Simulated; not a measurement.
# What PBE and CCSD(T) cost for C5H12AlN

C5H12AlN has 19 atoms, and is taken here as neutral and with spin multiplicity 1. A run at the CCSD(T)/def2-SVP level (162 basis functions) took 52 s, on 4 threads of an Arm Neoverse V1, building on an earlier run. Every run below took under a minute.

Neighbour distances include: Al–N 2.05 Å, Al–C 1.98 Å, C–N 1.16 Å, C–C 1.45 Å. Single points, run with an electronic-structure code. Settings: no search from other starts; started from an earlier run. Hardware for each run: 4 threads of an Arm Neoverse V1.

| Method | Basis | Energy (hartree) | Correlation energy (hartree) | HOMO–LUMO gap (eV) | Dipole (D) | Wall time | Notes |
| --- | --- | --- | --- | --- | --- | --- | --- |
| PBE-D4 | def2-TZVP (295 functions) | −494.58851 | – | 3.52 | 7.66 | 4.3 s | also forces |
| r²SCAN-D4 | def2-TZVP (295 functions) | −494.88314 | – | 3.95 | – | 7.0 s |  |
| PBE0-D4 | def2-TZVP (295 functions) | −494.64299 | – | 5.76 | – | 6.0 s |  |
| r²SCANh-D4 | def2-TZVP (295 functions) | −494.86961 | – | 4.78 | – | 9.0 s |  |
| ωB97M-V | def2-TZVP (295 functions) | −494.91055 | – | 10.14 | – | 17 s |  |
| MP2 | def2-TZVP (295 functions) | −493.93677 | −1.11508 | – | – | 6.5 s | 11 frozen orbitals |
| CCSD(T) | def2-SVP (162 functions) | −493.50958 | −1.04929 | – | – | 52 s | 11 frozen orbitals |

No ratio to PBE-D4/def2-TZVP is drawn for the higher levels, since the runs differ in settings.

The CCSD(T)/def2-SVP run was launched with `dft run in.yaml --threads 4 --pin off --events-out ev --progress --plain --max-ram 4787MiB`.

Each time is the wall time of a single run on a host shared with other jobs, which makes it rough. The times of the program are those of a development build of December 2026. The results hold for the settings shown, and need not be converged.
